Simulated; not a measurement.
# C3H11AlO2: results and run times by method

C3H11AlO2 has 17 atoms, and is taken here with a charge of +1 and with spin multiplicity 2. A run at the PBE-QIDH/def2-TZVPP level (351 basis functions) finished in 31 s, on 4 threads of an Arm Neoverse V2. Every run below took under a minute.

Neighbour distances include: Al–O 1.75 to 1.99 Å, Al–C 1.96 Å, C–O 1.43 Å, O–H 0.95 to 0.97 Å. Single points, run with an electronic-structure code. Settings: unrestricted. Each run used 4 threads of an Arm Neoverse V2.
- revPBE0-D4 (6-31++G**, 178 functions): 27 s; energy −513.43162 hartree
- PBE-QIDH (def2-TZVPP, 351 functions; 10 frozen orbitals): 31 s; energy −513.14544 hartree

No ratio is drawn from the two times, since the runs differ in settings.

The PBE-QIDH/def2-TZVPP run was launched with `dft run in.yaml --threads 4 --pin off --events-out ev --progress --plain --max-ram 11315MiB`.

Times are wall-clock times, each measured once on a shared host, where other jobs can slow it. The times of the program are those of a development build of December 2026. Unless noted, its times include a search for a lower state from other starts. The results hold for the settings shown, and need not be converged.
